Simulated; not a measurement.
Ge2Si at 12 levels of theory: results, times and hardware

Ge2Si has 3 atoms, and is taken here as neutral and with spin multiplicity 1. A run at the CCSDT(Q)/cc-pVTZ level (120 basis functions) finished in 7.5 s, on one NVIDIA H100 GPU and 2 threads of an AMD EPYC 7R13 (Zen 3). Every run below took under five minutes.

Neighbour distances: Ge–Ge 2.45 Å, Ge–Si 2.35 Å. Single points, run with an electronic-structure code.

Method         Basis                    Energy (hartree)  Correlation energy (hartree)  Wall time  Hardware                                            Notes
PBE            cc-pVTZ (120 functions)  −4442.76708       –                             70 s       1 thread, AMD EPYC 7R13 (Zen 3)                     unrestricted
r²SCAN         cc-pVTZ (120 functions)  −4443.48817       –                             3.1 min    1 thread, AMD EPYC 7R13 (Zen 3)                     unrestricted
HF             cc-pVTZ (120 functions)  −4439.69602       –                             66 s       1 thread, AMD EPYC 7R13 (Zen 3)                     unrestricted
B3LYP          cc-pVTZ (120 functions)  −4443.63904       –                             88 s       1 thread, AMD EPYC 7R13 (Zen 3)                     unrestricted
PBE0           cc-pVTZ (120 functions)  −4442.88792       –                             74 s       1 thread, AMD EPYC 7R13 (Zen 3)                     unrestricted
ωB97M-V        cc-pVTZ (120 functions)  −4443.28146       –                             3.3 min    1 thread, AMD EPYC 7R13 (Zen 3)                     unrestricted
B2PLYP         cc-pVTZ (120 functions)  −4442.58724       –                             79 s       1 thread, AMD EPYC 7R13 (Zen 3)                     33 frozen orbitals; unrestricted
MP2            cc-pVDZ (72 functions)   −4439.76203       −0.21815                      16 s       1 thread, Arm Neoverse V1                           33 frozen orbitals; unrestricted; no search from other starts; also forces
RPA@PBE        cc-pVTZ (120 functions)  −4440.14069       −0.49993                      91 s       1 thread, AMD EPYC 7R13 (Zen 3)                     33 frozen orbitals; unrestricted
MRCISD+Q(8,8)  cc-pVDZ (72 functions)   −4439.80556       –                             46 s       1 thread, Arm Neoverse V1                           frozen core
CCSD(T)        cc-pVTZ (120 functions)  −4440.01274       −0.31672                      32 s       1 × NVIDIA H100 + 2 threads, AMD EPYC 7R13 (Zen 3)  33 frozen orbitals; unrestricted
CCSDT(Q)       cc-pVTZ (120 functions)  −4440.01257       −0.34727                      7.5 s      1 × NVIDIA H100 + 2 threads, AMD EPYC 7R13 (Zen 3)  33 frozen orbitals

No ratio to PBE/cc-pVTZ is drawn for the higher levels, because of different hardware or settings or searches for a lower state. ⟨S²⟩ of the unrestricted determinant reaches 1.14, against 0.00 for a pure spin state. The T1 diagnostic reaches 0.048, so coupled cluster is less dependable here than usual.

The CCSDT(Q)/cc-pVTZ run was launched with:
    dft run in.yaml --threads 2 --pin off --events-out ev --progress --plain --max-ram 24576MiB --backend cuda --devices 0, --max-vram 18GiB

Each time is the wall time of a single run on a shared host, where other jobs can slow it. Other jobs may have used the GPU too. The program was a development build of December 2026, and later builds may differ in speed. Unless noted, its times include a search for a lower state from other starts. Results belong to these settings; their convergence is not shown here.
